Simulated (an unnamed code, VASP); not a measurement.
# Y2SbN3: results and run times by method

The system is a crystal of composition Y2SbN3. A relaxation of cell and atoms at the r²SCAN+rVV10 level (6 atoms, 12×12×4 k mesh) needed 69 min in VASP, with 1 MPI rank on an Intel Xeon (Emerald Rapids).

Starting cell: 6 atoms, space group P-3m1, edges of 3.441, 3.441 and 8.537 Å, angles of 90°, 90° and 120°, 14.59 Å³ per atom. Relaxation of cell and atoms, run with VASP 6.6.1. Settings: plane waves to 660 eV with PAW (N, Sb, Y_sv); a 12×12×4 k mesh; no spin polarisation. r²SCAN+rVV10 took 69 min with 1 MPI rank on an Intel Xeon (Emerald Rapids). Result: relaxed volume 14.83 Å³/atom, gap 0.65 eV.

The time of r²SCAN+rVV10 includes a first relaxation with PBE, which took 15 min.

Starting cell: 12 atoms, edges of 3.431, 6.881 and 8.579 Å, angles of 89.4°, 89.7° and 120.3°, 14.58 Å³ per atom. Relaxation of cell and atoms, computed with the unnamed code. Further output: fields on a grid. Settings: plane waves to 420 eV with PAW; a 6×6×2 k mesh; no spin polarisation; PBEsol. Result: relaxed volume 15.65 Å³/atom, gap 1.10 eV.

Each step of the r²SCAN+rVV10 run was launched with `mpirun -np 1 vasp_std > vasp.out`.

Each time is the wall time of a single run on a shared host, where other jobs can slow it. Gaps are read on the k mesh, which can miss the band edges. The results hold for the settings shown, and need not be converged.
